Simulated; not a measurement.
How long does CCSD(T) take for CH2BSe?

CH2BSe (SMILES B=[C][SeH]) has 5 atoms, and is taken here as neutral and with spin multiplicity 2. A run at the CCSD(T)/def2-TZVPP level (138 basis functions) finished in 90 s, on 2 threads of an Arm Neoverse V1. Every run below took under five minutes.

Neighbour distances: C–Se 1.76 Å, B–C 1.35 Å, Se–H 1.49 Å, B–H 1.17 Å. Single points, computed with an electronic-structure code. Settings: def2-TZVPP (138 functions); unrestricted. Each one ran with 2 threads of an Arm Neoverse V1.

Method     Energy (hartree)  Correlation energy (hartree)  Wall time  Notes
PBE-D4     −2465.17001       –                             3.8 s
r²SCAN-D4  −2465.56852       –                             10 s
B3LYP-D4   −2465.66856       –                             4.6 s
PBE0-D4    −2465.25064       –                             4.5 s
ωB97M-V    −2465.45074       –                             35 s
CCSD(T)    −2464.02299       −0.54777                      90 s       11 frozen orbitals

No ratio to PBE-D4 is drawn for the higher levels, because of different settings or searches for a lower state.

The CCSD(T) run was launched with:
    dft run in.yaml --threads 2 --pin off --events-out ev --progress --plain --max-ram 4352MiB

Each time is the wall time of a single run on a host shared with other jobs, which makes it rough. The times of the program are those of a development build of December 2026. Unless noted, its times include a search for a lower state from other starts. The results hold for the settings shown, and need not be converged.
